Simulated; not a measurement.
# Timings for C6H11ClN2: PBE and PBE0

C6H11ClN2 (SMILES CCn1cc[n+](C)c1.[Cl-]) has 20 atoms, and is taken here as neutral and with spin multiplicity 3, which need not be its ground state. A run at the PBE0-D4/def2-TZVP level (351 basis functions) needed 23 s, on 4 threads of an Intel Xeon 6975P-C (Granite Rapids).

Neighbour distances: C–N 1.35 to 1.45 Å, C–C 1.36 to 1.52 Å, C–H 1.08 to 1.10 Å. No bond of normal length joins C6H11N2 and Cl, which come within 2.46 Å. Single points, computed with an electronic-structure code. Settings: def2-TZVP (351 functions); unrestricted; no search from other starts. Each run used 4 threads of an Intel Xeon 6975P-C (Granite Rapids).
- PBE-D4 (started from an earlier run): 11 s; energy −804.34692 hartree
- PBE0-D4: 23 s; energy −804.41007 hartree

No cost ratio is given, since the runs differ in settings.

The PBE0-D4 run was launched with `dft run in.yaml --threads 4 --pin off --events-out ev --progress --plain --max-ram 4787MiB`.

Each time is the wall time of a single run on a host shared with other jobs, which makes it rough. The times of the program are those of a development build of December 2026. Results belong to these settings; their convergence is not shown here.
